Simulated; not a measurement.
# Li64O33: results and run times by method

The system is a supercell of composition Li64O33 with a charge of −2 per cell. A run at the HSE06 level (97 atoms, 1×1×1 shifted k mesh) took 29 s, on one NVIDIA H100 GPU and 2 threads of an AMD EPYC 7R13 (Zen 3). Every run below took under a minute.

Cell: 97 atoms, edges of 9.160 Å, angles of 90°, 7.92 Å³ per atom. Single point with forces, populations and analysis of states, run with an electronic-structure code. Settings: plane waves to 420 eV with PAW; a 1×1×1 shifted k mesh; no spin polarisation; symmetry off. HSE06 took 29 s on one NVIDIA H100 GPU and 2 threads of an AMD EPYC 7R13 (Zen 3). Result: gap 5.48 eV, largest force 0.094 eV/Å.

Starting cell: 97 atoms, edges of 9.160 Å, angles of 90°, 7.92 Å³ per atom. Its atoms' positions may differ from those above. Relaxation of the atoms, computed with an electronic-structure code. Further output: populations and fields on a grid. Settings: plane waves to 420 eV with PAW; a 1×1×1 shifted k mesh; no spin polarisation; symmetry off. PBEsol took 30 s on one NVIDIA H100 GPU and 2 threads of an AMD EPYC 7R13 (Zen 3). Result: gap 3.78 eV.

The HSE06 run was launched with `dft run in.yaml --threads 2 --pin off --max-ram 19000MiB --runs-dir r --events-out ev --progress --plain --backend cuda --devices 0, --max-vram 18GiB`.

Times are wall-clock times, each measured once on a host shared with other jobs, which makes it rough. Other jobs may have used the GPU too. The program was a development build of December 2026, and later builds may differ in speed. Gaps lie between the cell's highest filled and lowest empty level on the k mesh. Results belong to these settings; their convergence is not shown here.
